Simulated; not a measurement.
# What HF and r²SCAN cost for C3H6FI

C3H6FI (SMILES FCCCI) has 11 atoms, and is taken here as neutral and with spin multiplicity 1. A run at the r²SCAN-D4/def2-SVP level (112 basis functions) finished in 2.8 s, on 2 threads of an Arm Neoverse V1.

Neighbour distances: C–I 2.16 Å, C–F 1.37 Å, C–C 1.52 Å, C–H 1.09 to 1.10 Å. Single points, computed with an electronic-structure code. Hardware for each run: 2 threads of an Arm Neoverse V1.

| Method | Basis | Energy (hartree) | Wall time | Notes |
| --- | --- | --- | --- | --- |
| r²SCAN-D4 | def2-SVP (112 functions) | −515.30119 | 2.8 s | no search from other starts; core potential |
| HF | STO-3G (53 functions) | −7064.44327 | 0.48 s |  |

No cost ratio is given, since the runs differ in settings.

The r²SCAN-D4/def2-SVP run was launched with `dft run input.yaml --threads 2 --pin off --max-ram 4350MiB --events-out events.jsonl --progress --plain --runs-dir runs`.

Each time is the wall time of a single run on a shared host, where other jobs can slow it. The times of the program are those of a development build of December 2026. Unless noted, its times include a search for a lower state from other starts. The results hold for the settings shown, and need not be converged.
